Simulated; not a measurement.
# CH6BNSi at 2 levels of theory: results, times and hardware

CH6BNSi has 10 atoms, and is taken here with a charge of +1 and with spin multiplicity 2. A run at the r²SCANh-D3(BJ)-ATM/x2c-TZVPPall level (219 basis functions) took 40 s, on 2 threads of an Arm Neoverse V1. Every run below took under a minute.

Neighbour distances include: B–Si 1.99 Å, C–N 1.46 Å, B–N 1.34 Å, B–C 1.58 Å. Single point with forces, run with an electronic-structure code. Settings: 6-31G (52 functions); unrestricted. B97M-V took 22 s on 2 threads of an Arm Neoverse V1. Result: energy −410.25672 hartree.

Another geometry was used too. Neighbour distances include: B–Si 1.99 Å, C–N 1.48 Å, B–N 1.40 Å, B–C 1.54 Å. The geometry need not be a minimum. Single point, computed with an electronic-structure code. Settings: x2c-TZVPPall (219 functions); restricted open-shell; density fitting. r²SCANh-D3(BJ)-ATM took 40 s on 2 threads of an Arm Neoverse V1. Result: energy −411.01044 hartree.

The r²SCANh-D3(BJ)-ATM/x2c-TZVPPall run was launched with `dft run in.yaml --threads 2 --pin off --events-out ev --progress --plain --max-ram 4352MiB`.

Times are wall-clock times, each measured once on a shared host, where other jobs can slow it. The times of the program are those of a development build of December 2026. Unless noted, its times include a search for a lower state from other starts. Results belong to these settings; their convergence is not shown here.
